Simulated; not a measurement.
# GaH4SeO2: results and run times by method

GaH4SeO2 has 8 atoms, and is taken here with a charge of +1 and with spin multiplicity 1. A run at the r²SCAN-D4/def2-SVP level (112 basis functions) finished in 3.6 s, on 2 threads of an Arm Neoverse N1. Every run below took under ten seconds.

Neighbour distances: Se–O 1.68 Å, Ga–O 2.11 Å, Se–H 1.47 Å, O–H 0.96 Å. No bond of normal length joins GaH2SeO and H2O, which come within 2.38 Å. Single points, computed with an electronic-structure code. Each one ran with 2 threads of an Arm Neoverse N1.
- r²SCAN-D4 (def2-SVP, 112 functions; no search from other starts): 3.6 s; energy −4478.23911 hartree
- HF (STO-3G, 50 functions): 2.9 s; energy −4424.08082 hartree

No cost ratio is given, since the runs differ in settings.

The r²SCAN-D4/def2-SVP run was launched with `dft run input.yaml --threads 2 --pin off --max-ram 4350MiB --events-out events.jsonl --progress --plain --runs-dir runs`.

Each time is the wall time of a single run on a shared host, where other jobs can slow it. The times of the program are those of a development build of December 2026. Unless noted, its times include a search for a lower state from other starts. The results hold for the settings shown, and need not be converged.
